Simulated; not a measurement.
# How long does CCSD(T) take for CGaMgN?

CGaMgN has 4 atoms, and is taken here as neutral and with spin multiplicity 1. A run at the CCSD(T)/def2-TZVPP level (142 basis functions) finished in 77 s, on 1 thread of an Arm Neoverse V1. Every run below took under five minutes.

Neighbour distances: Mg–Ga 2.66 Å, Ga–N 2.01 Å, Mg–C 2.34 Å, C–N 1.20 Å. Single points, computed with an electronic-structure code. Hardware for each run: 1 thread of an Arm Neoverse V1.

| Method | Basis | Energy (hartree) | Wall time | Notes |
| --- | --- | --- | --- | --- |
| r²SCAN-D4 | def2-SVP (78 functions) | −2217.28184 | 2.6 s | no search from other starts |
| HF | STO-3G (37 functions) | −2189.03224 | 1.2 s |  |

No ratio is drawn from the two times, since the runs differ in settings.

Another geometry was used too. Neighbour distances: Mg–Ga 3.03 Å, Ga–N 2.15 Å, Mg–C 2.42 Å, C–N 1.19 Å. Single point, run with an electronic-structure code. Settings: def2-TZVPP (142 functions). CCSD(T) (12 frozen orbitals) took 77 s on 1 thread of an Arm Neoverse V1. Result: energy −2215.97053 hartree, correlation energy −0.77280 hartree.

The CCSD(T)/def2-TZVPP run was launched with `dft run input.yaml --threads 1 --pin off --max-ram 2610MiB --events-out events.jsonl --progress --plain --runs-dir runs`.

Times are wall-clock times, each measured once on a host shared with other jobs, which makes it rough. The times of the program are those of a development build of December 2026. Unless noted, its times include a search for a lower state from other starts. The results hold for the settings shown, and need not be converged.
